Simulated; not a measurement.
# Timings for SrPb2Se3: PBE and r²SCAN

The system is a crystal of composition SrPb2Se3. A run at the r²SCAN level (6 atoms, 8×8×8 k mesh) took 34 s, on 2 threads of an Arm Neoverse V2. Every run below took under a minute.

Cell: 6 atoms, space group I4/mmm, edges of 9.836 Å, angles of 154.2°, 154.2° and 36.8°, 29.98 Å³ per atom. Single points with forces, stress and bands on a path, run with an electronic-structure code. Settings: an 8×8×8 k mesh; no spin polarisation. Each run used 2 threads of an Arm Neoverse V2.
- PBE (plane waves to 420 eV with PAW): 17 s; gap 1.13 eV, pressure 0.7 GPa, largest force 0.019 eV/Å
- r²SCAN (plane waves to 500 eV with PAW): 34 s; gap 1.40 eV, pressure 0.0 GPa, largest force 0.003 eV/Å

No cost ratio is given, since the runs differ in settings.

The r²SCAN run was launched with `dft run input.yaml --threads 2 --pin off --max-ram 3686MiB --backend cpu --events-out ev --progress --plain --runs-dir out`.

Times are wall-clock times, each measured once on a shared host, where other jobs can slow it. The program was a development build of December 2026, and later builds may differ in speed. Gaps are read on the k mesh, which can miss the band edges. The results hold for the settings shown, and need not be converged.
